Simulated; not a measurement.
Timings for ZrH2OCl3F: BLYP and B3LYP

ZrH2OCl3F has 8 atoms, and is taken here as neutral and with spin multiplicity 1. A geometry optimisation at the B3LYP-D4/def2-SVP level (123 basis functions) finished in 26 s, on 4 threads of an Arm Neoverse V2. Every run below took under a minute.

Neighbour distances at the start include: Zr–Cl 2.36 Å, Zr–F 1.96 Å, Zr–O 1.89 Å, Cl–H 1.34 Å. No bond of normal length joins ZrHOCl2F and HCl, which come within 2.12 Å. Geometry optimisation, run with an electronic-structure code. Settings: def2-SVP (123 functions); core potential. B3LYP-D4 took 26 s on 4 threads of an Arm Neoverse V2. Result: energy −1603.75338 hartree, dipole 3.28 D.

Neighbour distances at the start include: Zr–Cl 2.36 to 2.37 Å, Zr–F 1.91 Å, Zr–O 2.02 Å, Cl–H 1.34 Å. No bond of normal length joins ZrHOCl2F and HCl, which come within 2.20 Å. Geometry optimisation, computed with an electronic-structure code. Settings: def2-SVP (123 functions); core potential. BLYP-D4 took 21 s on 4 threads of an Arm Neoverse V1. Result: energy −1603.63478 hartree, dipole 3.35 D.

The B3LYP-D4 run was launched with:
    dft run input.yaml --threads 4 --pin off --max-ram 5120MiB --backend cpu --events-out ev --progress --plain --runs-dir out

Times are wall-clock times, each measured once on a shared host, where other jobs can slow it. The program was a development build of December 2026, and later builds may differ in speed. Unless noted, its times include a search for a lower state from other starts. Results belong to these settings; their convergence is not shown here.
